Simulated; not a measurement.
# How long does CCSD(T) take for C3H9AsBNZn?

C3H9AsBNZn has 16 atoms, and is taken here as neutral and with spin multiplicity 1. A run at the CCSD(T)/def2-TZVPP level (393 basis functions) finished in 65 s, on one NVIDIA H100 GPU and 2 threads of an AMD EPYC 7R13 (Zen 3). Every run below took under five minutes.

Neighbour distances include: Zn–As 2.82 Å, As–N 1.87 Å, B–As 2.09 Å, Zn–N 1.84 Å. Single points, computed with an electronic-structure code. Each run used one NVIDIA H100 GPU and 2 threads of an AMD EPYC 7R13 (Zen 3).

| Method | Basis | Energy (hartree) | Correlation energy (hartree) | HOMO–LUMO gap (eV) | Dipole (D) | Wall time | Notes |
| --- | --- | --- | --- | --- | --- | --- | --- |
| LDA | def2-TZVPP (393 functions) | −4206.64270 | – | 1.96 | – | 18 s |  |
| BLYP-D4 | def2-TZVPP (393 functions) | −4214.72968 | – | 1.95 | – | 16 s |  |
| B97M-V | def2-TZVPP (393 functions) | −4213.90661 | – | 2.21 | – | 18 s |  |
| r²SCAN-D4 | def2-TZVPP (393 functions) | −4214.52836 | – | 2.30 | 2.20 | 19 s | also forces |
| HSE06-D4 | def2-TZVPP (393 functions) | −4213.89953 | – | 2.97 | – | 14 s |  |
| LC-ωPBE | def2-TZVPP (393 functions) | −4213.99383 | – | 8.05 | – | 17 s |  |
| PBE0-D4 | def2-TZVPP (393 functions) | −4213.91204 | – | 3.72 | – | 17 s |  |
| B2PLYP | def2-TZVPP (393 functions) | −4213.82792 | – | – | – | 19 s | 23 frozen orbitals |
| MP2 | def2-QZVPP (744 functions) | −4212.09818 | −1.99169 | – | – | 26 s | 23 frozen orbitals |
| RPA@PBE | def2-TZVPP (393 functions) | −4212.33359 | −2.44016 | – | – | 13 s | 23 frozen orbitals |
| CCSD(T) | def2-TZVPP (393 functions) | −4211.69128 | −1.68089 | – | – | 65 s | 23 frozen orbitals |

No ratio to LDA/def2-TZVPP is drawn for the higher levels, because of different settings or a GPU on a shared host. A busy host probably lengthened several of these runs.

The CCSD(T)/def2-TZVPP run was launched with `dft run in.yaml --threads 2 --pin off --events-out ev --progress --plain --max-ram 32768MiB --backend cuda --devices 0, --max-vram 18GiB`.

Times are wall-clock times, each measured once on a host shared with other jobs, which makes it rough. Other jobs may have used the GPU too. The program was a development build of December 2026, and later builds may differ in speed. Unless noted, its times include a search for a lower state from other starts. The results hold for the settings shown, and need not be converged.
